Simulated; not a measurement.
# Timings for CH5KO2Si: PBE, CCSD(T) and more

CH5KO2Si (SMILES O[Si]O.[CH3][K]) has 10 atoms, and is taken here as neutral and with spin multiplicity 1. A run at the CCSD(T)/6-31G* level (109 basis functions) took 25 s, on 1 thread of an Intel Xeon at 2.7 GHz. Every run below took under a minute.

Neighbour distances: K–C 2.68 Å, Si–O 1.64 to 1.66 Å, O–H 0.96 Å, C–H 1.10 Å. No bond of normal length joins CH3K and SiH2O2, which come within 4.26 Å. Single points, computed with an electronic-structure code. Settings: 6-31G* (109 functions). Hardware for each run: 1 thread of an Intel Xeon at 2.7 GHz.

| Method | Energy (hartree) | Correlation energy (hartree) | Wall time | Notes |
| --- | --- | --- | --- | --- |
| PBE-D4 | −1080.34555 | – | 4.2 s |  |
| B97M-V | −1080.65287 | – | 17 s |  |
| HF | −1078.53125 | – | 2.2 s |  |
| CAM-B3LYP | −1080.87737 | – | 6.3 s |  |
| PBE0 | −1080.41757 | – | 4.8 s |  |
| ωB97M-V | −1080.81088 | – | 21 s |  |
| MP2 | −1079.23907 | −0.70782 | 2.7 s | 13 frozen orbitals |
| RPA@PBE | −1079.60762 | −1.12583 | 8.4 s | 13 frozen orbitals |
| CCSD(T) | −1079.30571 | −0.77446 | 25 s | 13 frozen orbitals |

With matching settings and hardware, ωB97M-V took about 9.5 times as long as HF. No ratio to HF is drawn for the other higher levels, since the runs differ in settings. MP2 gives 91 % of the correlation energy of CCSD(T).

The CCSD(T) run was launched with `dft run input.yaml --threads 1 --pin off --max-ram 2610MiB --events-out events.jsonl --progress --plain --runs-dir runs`.

Times are wall-clock times, each measured once on a host shared with other jobs, which makes it rough. The program was a development build of December 2026, and later builds may differ in speed. Unless noted, its times include a search for a lower state from other starts. The results hold for the settings shown, and need not be converged.
